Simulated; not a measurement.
# The cost of calculations on C2H5Sb

C2H5Sb has 8 atoms, and is taken here as neutral and with spin multiplicity 3, which need not be its ground state. A run at the PBE0-D4/def2-TZVP level (142 basis functions) needed 6.0 s, on 4 threads of an Intel Xeon at 2.5 GHz. Every run below took under ten seconds.

Neighbour distances: C–Sb 2.14 Å, C–C 1.33 Å, Sb–H 1.71 Å, C–H 1.09 Å. Single points, run with an electronic-structure code. Settings: def2-TZVP (142 functions); unrestricted; no search from other starts; core potential. Hardware for each run: 4 threads of an Intel Xeon at 2.5 GHz.

| Method | Energy (hartree) | Wall time | Notes |
| --- | --- | --- | --- |
| PBE-D4 | −319.17509 | 4.3 s | started from an earlier run |
| r²SCAN-D4 | −319.34143 | 6.5 s | started from an earlier run |
| PBE0-D4 | −319.20254 | 6.0 s |  |

No ratio to PBE-D4 is drawn for r²SCAN-D4 or PBE0-D4, because of different settings or a start from an earlier run.

The PBE0-D4 run was launched with `dft run in.yaml --threads 4 --pin off --events-out ev --progress --plain --max-ram 3916MiB`.

Times are wall-clock times, each measured once on a host shared with other jobs, which makes it rough. The program was a development build of December 2026, and later builds may differ in speed. The results hold for the settings shown, and need not be converged.
